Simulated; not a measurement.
What PBE and r²SCAN cost for NaHF2

The system is a crystal of composition NaHF2. A run at the r²SCAN level (4 atoms, 8×8×8 k mesh) took 10 s, on 1 thread of an Arm Neoverse V2. Every run below took under a minute.

Cell: 4 atoms, space group Immm, edges of 4.119 Å, angles of 128.6°, 101.9° and 99.8°, 12.30 Å³ per atom. Single points with forces and stress, computed with an electronic-structure code. Settings: an 8×8×8 k mesh; no spin polarisation. Each one ran with 1 thread of an Arm Neoverse V2.

Method  Basis        Gap (eV)  Pressure (GPa)  Largest force (eV/Å)  Wall time  Notes
PBE     PAW, 420 eV  6.42      0.0             0.000                 40 s       also bands on a path, DOS, Bader charges, populations and fields on a grid
r²SCAN  PAW, 500 eV  7.21      −2.6            0.192                 10 s

No cost ratio is given, since the runs differ in settings.

The r²SCAN run was launched with:
    dft run input.yaml --threads 1 --pin off --max-ram 2560MiB --backend cpu --events-out ev --progress --plain --runs-dir out

Times are wall-clock times, each measured once on a shared host, where other jobs can slow it. The times of the program are those of a development build of December 2026. Gaps are read on the k mesh, which can miss the band edges. Results belong to these settings; their convergence is not shown here.
